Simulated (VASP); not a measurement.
# CeFe2: results and run times by method

The system is a crystal of composition CeFe2. A relaxation of cell and atoms at the r²SCAN level (6 atoms, 4×4×4 k mesh) needed 41 min in VASP, with 1 MPI rank on an AMD EPYC (Zen 5).

Starting cell: 6 atoms, space group Fd-3m, edges of 5.165 Å, angles of 60°, 16.24 Å³ per atom. Relaxation of cell and atoms, run with VASP 6.6.1. Further output: populations. Settings: plane waves to 800 eV with PAW (Ce, Fe); a 4×4×4 k mesh; spin-polarised. r²SCAN took 41 min with 1 MPI rank on an AMD EPYC (Zen 5). Result: relaxed volume 16.45 Å³/atom, no gap, net moment 5.94 μB.

The time of r²SCAN includes a first relaxation with PBE, which took 12 min.

Another cell: 6 atoms, space group Fd-3m, edges of 5.162 Å, angles of 60°, 16.21 Å³ per atom. Single point with populations, computed with VASP 6.6.1. Settings: plane waves to 600 eV with PAW (Ce, Fe); a 6×6×6 k mesh; spin-polarised. PBE+U (U = 4 eV on Ce) took 10 min with 1 MPI rank on an AMD EPYC 7R13 (Zen 3). Result: no gap, pressure −0.1 GPa, net moment 5.52 μB.

Each step of the r²SCAN run was launched with `mpirun -np 1 vasp_std > vasp.out`.

Each time is the wall time of a single run on a shared host, where other jobs can slow it. Some runs may not have reached the lowest state. The results hold for the settings shown, and need not be converged.
